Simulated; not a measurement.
# The cost of calculations on C4H3ClOSe

C4H3ClOSe (SMILES Oc1cc(Cl)c[se]1) has 10 atoms, and is taken here as neutral and with spin multiplicity 1. A run at the CCSD(T)/def2-SVP level (135 basis functions) needed 35 s, on 2 threads of an Intel Xeon at 2.7 GHz. Every run below took under a minute.

Neighbour distances include: C–Se 1.88 to 1.90 Å, C–Cl 1.74 Å, C–O 1.35 Å, C–C 1.36 to 1.44 Å. Single points, run with an electronic-structure code. Each run used 2 threads of an Intel Xeon at 2.7 GHz.

| Method | Basis | Energy (hartree) | Correlation energy (hartree) | Wall time | Notes |
| --- | --- | --- | --- | --- | --- |
| MP2 | def2-TZVPP (287 functions) | −3088.80881 | −1.32919 | 15 s | 19 frozen orbitals |
| CCSD(T) | def2-SVP (135 functions) | −3087.90067 | −1.14475 | 35 s | 19 frozen orbitals |

No cost ratio is given, since the runs differ in settings.

Another geometry was used too. Neighbour distances include: C–Se 1.86 to 1.89 Å, C–Cl 1.72 Å, C–O 1.35 Å, C–C 1.35 to 1.42 Å. Single point, run with an electronic-structure code. Settings: def2-SVP (135 functions); no search from other starts. r²SCAN-D4 took 2.8 s on 2 threads of an Intel Xeon at 2.7 GHz. Result: energy −3090.41281 hartree, HOMO–LUMO gap 4.18 eV.

The CCSD(T)/def2-SVP run was launched with `dft run input.yaml --threads 2 --pin off --max-ram 5220MiB --events-out events.jsonl --progress --plain --runs-dir runs`.

Each time is the wall time of a single run on a host shared with other jobs, which makes it rough. The times of the program are those of a development build of December 2026. Unless noted, its times include a search for a lower state from other starts. Results belong to these settings; their convergence is not shown here.
